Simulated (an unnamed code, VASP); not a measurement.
# How long does r²SCAN take for H24?

The system is a disordered cell of composition H24. A relaxation of the atoms at the r²SCAN level (24 atoms, 1×1×1 k mesh) finished in 1.7 min in the unnamed code, on 1 thread of an Arm Neoverse V2.

Starting cell: 24 atoms, edges of 7.114 Å, angles of 90°, 15.00 Å³ per atom. Relaxation of the atoms, run with the unnamed code. Further output: fields on a grid. Settings: plane waves to 500 eV with PAW; a 1×1×1 k mesh; no spin polarisation. r²SCAN took 1.7 min on 1 thread of an Arm Neoverse V2. Result: gap 9.96 eV.

Another structure of this composition: 24 atoms, edges of 7.343 Å, angles of 90°, 16.50 Å³ per atom. Single point with forces and stress, computed with VASP 6.6.1. Settings: plane waves to 400 eV with PAW (H); a 1×1×1 k mesh; no spin polarisation; PBE-D3(BJ). Result: pressure −0.4 GPa, largest force 0.082 eV/Å.

The r²SCAN run was launched with `dft run input.yaml --threads 1 --pin off --max-ram 3072MiB --backend cpu --events-out ev --progress --plain --runs-dir out`.

Times are wall-clock times, each measured once on a host shared with other jobs, which makes it rough. The unnamed code was a development build of December 2026, and later builds may differ in speed. Gaps lie between the cell's highest filled and lowest empty level on the k mesh. The 1×1×1 mesh is coarse, and a denser one would cost more. The results hold for the settings shown, and need not be converged.
